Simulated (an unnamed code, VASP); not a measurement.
What PBE and r²SCAN cost for HgZnAsHO5

The system is a periodic cell of composition HgZnAsHO5. A run at the r²SCAN level (36 atoms, 3×4×3 k mesh) needed 5.0 min in VASP, on one NVIDIA H100 GPU and 4 MPI ranks on an AMD EPYC 7R13 (Zen 3).

Cell: 36 atoms, space group Pnma, edges of 7.683, 6.246 and 8.669 Å, angles of 90°, 11.56 Å³ per atom. Single point with forces, stress and field gradients, computed with VASP 6.6.1. Settings: plane waves to 580 eV with PAW (As, H, Hg, O, Zn); a 3×4×3 k mesh; no spin polarisation. r²SCAN took 5.0 min on one NVIDIA H100 GPU and 4 MPI ranks on an AMD EPYC 7R13 (Zen 3). Result: gap 1.97 eV, pressure −0.3 GPa, largest force 0.422 eV/Å.

The time of r²SCAN includes a first step with PBE, which took 2.1 min. A busy host probably lengthened the run of r²SCAN.

Starting cell: 36 atoms, space group Pnma, edges of 7.683, 6.246 and 8.669 Å, angles of 90°, 11.56 Å³ per atom. Relaxation of the atoms, run with the unnamed code. Further output: populations, fields on a grid and field gradients. Settings: plane waves to 420 eV with PAW; a 3×4×3 k mesh; no spin polarisation; PBE. Result: gap 1.57 eV.

Each step of the r²SCAN run was launched with:
    mpirun -np 4 vasp_std > vasp.out

Times are wall-clock times, each measured once on a shared host, where other jobs can slow it. Other jobs may have used the GPU too. The unnamed code was a development build of December 2026. Gaps are read on the k mesh, which can miss the band edges. The results hold for the settings shown, and need not be converged.
